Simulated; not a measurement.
# C4H4BN3 at 2 levels of theory: results, times and hardware

C4H4BN3 (SMILES Bc1n[nH]cc1C#N) has 12 atoms, and is taken here as neutral and with spin multiplicity 1. A run at the r²SCAN-D4/def2-SVP level (132 basis functions) finished in 2.2 s, on 2 threads of an Intel Xeon Platinum 8375C (Ice Lake). Every run below took under ten seconds.

Neighbour distances include: N–N 1.32 Å, C–N 1.15 to 1.35 Å, C–C 1.38 to 1.44 Å, B–C 1.54 Å. Single points, run with an electronic-structure code. Each one ran with 2 threads of an Intel Xeon Platinum 8375C (Ice Lake).

| Method | Basis | Energy (hartree) | HOMO–LUMO gap (eV) | Wall time | Notes |
| --- | --- | --- | --- | --- | --- |
| r²SCAN-D4 | def2-SVP (132 functions) | −343.42982 | 4.20 | 2.2 s | no search from other starts |
| HF | STO-3G (44 functions) | −337.48010 | – | 0.28 s |  |

No cost ratio is given, since the runs differ in settings.

The r²SCAN-D4/def2-SVP run was launched with `dft run input.yaml --threads 2 --pin off --max-ram 5220MiB --events-out events.jsonl --progress --plain --runs-dir runs`.

Each time is the wall time of a single run on a host shared with other jobs, which makes it rough. The times of the program are those of a development build of December 2026. Unless noted, its times include a search for a lower state from other starts. Results belong to these settings; their convergence is not shown here.
